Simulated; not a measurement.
# InSnH4O2Cl: results and run times by method

InSnH4O2Cl has 9 atoms, and is taken here as neutral and with spin multiplicity 1. A run at the CCSD(T)/def2-SVP level (118 basis functions) took 19 s, on 2 threads of an Intel Xeon 6975P-C (Granite Rapids). Every run below took under a minute.

Neighbour distances include: Sn–Cl 2.65 Å, In–Cl 2.67 Å, Sn–O 2.12 Å, In–O 2.28 Å. Single points, computed with an electronic-structure code. Settings: core potential. Each one ran with 2 threads of an Intel Xeon 6975P-C (Granite Rapids).

| Method | Basis | Energy (hartree) | Correlation energy (hartree) | HOMO–LUMO gap (eV) | Dipole (D) | Wall time | Notes |
| --- | --- | --- | --- | --- | --- | --- | --- |
| PBE0 | def2-SVPD (169 functions) | −1017.07235 | – | 4.59 | 3.60 | 5.7 s | also forces |
| MP2 | def2-TZVPP (260 functions) | −1015.62341 | −1.30004 | – | – | 7.8 s | 15 frozen orbitals |
| CCSD(T) | def2-SVP (118 functions) | −1014.73401 | −0.76863 | – | – | 19 s | 15 frozen orbitals |

No ratio to PBE0/def2-SVPD is drawn for MP2/def2-TZVPP or CCSD(T)/def2-SVP, since the runs differ in settings.

Another geometry was used too. Neighbour distances include: Sn–Cl 2.54 Å, In–Cl 2.61 Å, Sn–O 2.20 Å, In–O 2.41 Å. Single point, run with an electronic-structure code. Settings: def2-SVP (118 functions); no search from other starts; core potential. r²SCAN-D4 took 1.8 s on 2 threads of an Intel Xeon 6975P-C (Granite Rapids). Result: energy −1017.38920 hartree, HOMO–LUMO gap 2.94 eV.

The CCSD(T)/def2-SVP run was launched with `dft run input.yaml --threads 2 --pin off --max-ram 4350MiB --events-out events.jsonl --progress --plain --runs-dir runs`.

Each time is the wall time of a single run on a shared host, where other jobs can slow it. The times of the program are those of a development build of December 2026. Unless noted, its times include a search for a lower state from other starts. Results belong to these settings; their convergence is not shown here.
